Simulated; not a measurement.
# How long does CCSD(T) take for C2H4Si2?

C2H4Si2 (SMILES C=[Si]=[Si]=C) has 8 atoms, and is taken here as neutral and with spin multiplicity 1. A run at the CCSD(T)/def2-TZVPP level (202 basis functions) took 49 s, on 2 threads of an Arm Neoverse V2. Every run below took under a minute.

Neighbour distances: Si–Si 2.29 Å, Si–C 1.71 Å, C–H 1.08 to 1.09 Å. Single points, run with an electronic-structure code. Settings: def2-TZVPP (202 functions). Hardware for each run: 2 threads of an Arm Neoverse V2.

| Method | Energy (hartree) | Correlation energy (hartree) | HOMO–LUMO gap (eV) | Wall time | Notes |
| --- | --- | --- | --- | --- | --- |
| PBE-D4 | −657.11389 | – | – | 1.9 s |  |
| r²SCAN-D4 | −657.40083 | – | – | 4.2 s |  |
| B3LYP-D4 | −657.55740 | – | – | 2.7 s |  |
| PBE0-D4 | −657.16060 | – | 3.20 | 2.9 s |  |
| ωB97M-V | −657.41385 | – | – | 9.0 s |  |
| CCSD(T) | −656.43047 | −0.63338 | – | 49 s | 12 frozen orbitals |

With matching settings and hardware, r²SCAN-D4 took about 2.1 times as long as PBE-D4, ωB97M-V about 4.6 times and CCSD(T) about 25 times.

The CCSD(T) run was launched with `dft run in.yaml --threads 2 --pin off --events-out ev --progress --plain --max-ram 4352MiB`.

Times are wall-clock times, each measured once on a shared host, where other jobs can slow it. The times of the program are those of a development build of December 2026. Unless noted, its times include a search for a lower state from other starts. The results hold for the settings shown, and need not be converged.
